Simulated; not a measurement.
# How long does CCSD(T) take for CHBBr?

CHBBr (SMILES [CH-]=BBr) has 4 atoms, and is taken here with a charge of −1 and with spin multiplicity 1. A run at the CCSD(T)/def2-TZVPPD level (148 basis functions) finished in 18 s, on 2 threads of an Intel Xeon Platinum 8375C (Ice Lake). Every run below took under a minute.

Neighbour distances: B–Br 1.91 Å, B–C 1.31 Å, C–H 1.07 Å. Single points, computed with an electronic-structure code. Settings: def2-TZVPPD (148 functions). Each run used 2 threads of an Intel Xeon Platinum 8375C (Ice Lake).

| Method | Energy (hartree) | Correlation energy (hartree) | HOMO–LUMO gap (eV) | Wall time | Notes |
| --- | --- | --- | --- | --- | --- |
| PBE-D4 | −2637.24379 | – | – | 1.4 s |  |
| r²SCAN-D4 | −2637.66161 | – | – | 1.8 s |  |
| B3LYP-D4 | −2637.75993 | – | – | 2.1 s |  |
| PBE0-D4 | −2637.33679 | – | 3.44 | 1.5 s |  |
| ωB97M-V | −2637.54896 | – | – | 5.5 s |  |
| CCSD(T) | −2636.11640 | −0.58819 | – | 18 s | 11 frozen orbitals |

With matching settings and hardware, r²SCAN-D4 took about 1.2 times as long as PBE-D4, ωB97M-V about 3.8 times and CCSD(T) about 12 times.

The CCSD(T) run was launched with `dft run in.yaml --threads 2 --pin off --events-out ev --progress --plain --max-ram 4352MiB`.

Times are wall-clock times, each measured once on a host shared with other jobs, which makes it rough. The times of the program are those of a development build of December 2026. Unless noted, its times include a search for a lower state from other starts. The results hold for the settings shown, and need not be converged.
